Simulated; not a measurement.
# What BLYP and revPBE0 cost for NdN6H18

NdN6H18 has 25 atoms, and is taken here with a charge of +4 and with spin multiplicity 1. A run at the revPBE0/def2-mTZVPP level (303 basis functions) finished in 3.8 min, on 4 threads of an Arm Neoverse V2. Every run below took under five minutes.

Neighbour distances: Nd–N 2.60 Å, N–H 1.03 Å. Single point, run with an electronic-structure code. Settings: def2-mTZVPP (303 functions); unrestricted; no search from other starts; core potential. revPBE0 took 3.8 min on 4 threads of an Arm Neoverse V2. Result: energy −899.05848 hartree.

⟨S²⟩ of the unrestricted determinant reaches 1.80, against 0.00 for a pure spin state.

Another geometry was used too. Neighbour distances: Nd–N 2.30 to 2.84 Å, Nd–H 2.84 Å, N–H 0.65 to 1.25 Å. No bond of normal length joins NdN6H16, H and H, which come within 1.31 Å. The geometry need not be a minimum. Single point with forces, computed with an electronic-structure code. Settings: def2-mTZVPP (303 functions); no search from other starts; core potential. BLYP took 11 s on 4 threads of an Arm Neoverse V2. Result: energy −897.86777 hartree.

The revPBE0 run was launched with `dft run in.yaml --threads 4 --pin off --events-out ev --progress --plain --max-ram 6963MiB`.

Each time is the wall time of a single run on a shared host, where other jobs can slow it. The program was a development build of December 2026, and later builds may differ in speed. The results hold for the settings shown, and need not be converged.
